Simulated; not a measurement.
How long does r²SCAN take for Co36Si?

The system is a supercell of composition Co36Si. A run at the r²SCAN level (37 atoms, 2×2×2 k mesh) took 2.0 min, on one NVIDIA H100 GPU and 2 threads of an AMD EPYC 7R13 (Zen 3). Every run below took under five minutes.

Cell: 37 atoms, edges of 7.477, 7.477 and 8.065 Å, angles of 90°, 90° and 120°, 10.55 Å³ per atom. Single points with forces, run with an electronic-structure code. Settings: a 2×2×2 k mesh; spin-polarised. Each run used one NVIDIA H100 GPU and 2 threads of an AMD EPYC 7R13 (Zen 3).

Method  Basis                         Gap (eV)  Largest force (eV/Å)  Net moment (μB)  Wall time
LDA     PAW (an earlier set), 420 eV  none      0.148                 53.90            24 s
PBEsol  PAW (an earlier set), 420 eV  none      0.108                 54.94            18 s
r²SCAN  PAW (an earlier set), 500 eV  none      0.414                 59.07            2.0 min

No ratio to LDA is drawn for r²SCAN, since the runs differ in settings.

Times are wall-clock times, each measured once on a host shared with other jobs, which makes it rough. Other jobs may have used the GPU too. The times of the program are those of a development build of December 2026. With spin, its times can include a search for a lower state. The 2×2×2 mesh is coarse, and a denser one would cost more. Some runs may not have reached the lowest state. The results hold for the settings shown, and need not be converged.
